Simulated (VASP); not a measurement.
# What LDA and r²SCAN cost for TiH

The system is a crystal of composition TiH. A relaxation of cell and atoms at the r²SCAN level (4 atoms, 14×14×9 k mesh) finished in 10 min in VASP, with 1 MPI rank on an AMD EPYC (Zen 5).

Starting cell: 4 atoms, space group P4_2/mmc, edges of 2.947, 2.947 and 4.568 Å, angles of 90°, 9.92 Å³ per atom. Relaxations of cell and atoms, computed with VASP 6.6.1. Settings: no spin polarisation.
- LDA (plane waves to 500 eV with PAW (H, Ti_sv); 8×8×6 mesh): 75 s with 1 MPI rank on an Intel Xeon; relaxed volume 9.41 Å³/atom, no gap
- PBEsol (plane waves to 500 eV with PAW (H, Ti_sv); 8×8×5 mesh): 51 s with 1 MPI rank on an Intel Xeon; relaxed volume 9.68 Å³/atom, no gap
- r²SCAN (plane waves to 600 eV with PAW (H, Ti_sv); 14×14×9 mesh): 10 min with 1 MPI rank on an AMD EPYC (Zen 5); relaxed volume 9.93 Å³/atom, no gap

No ratio to LDA is drawn for r²SCAN, since the runs differ in hardware and settings. The time of r²SCAN includes a first step with PBE, which took 77 s.

Each step of the r²SCAN run was launched with `mpirun -np 1 vasp_std > vasp.out`.

Each time is the wall time of a single run on a shared host, where other jobs can slow it. The results hold for the settings shown, and need not be converged.
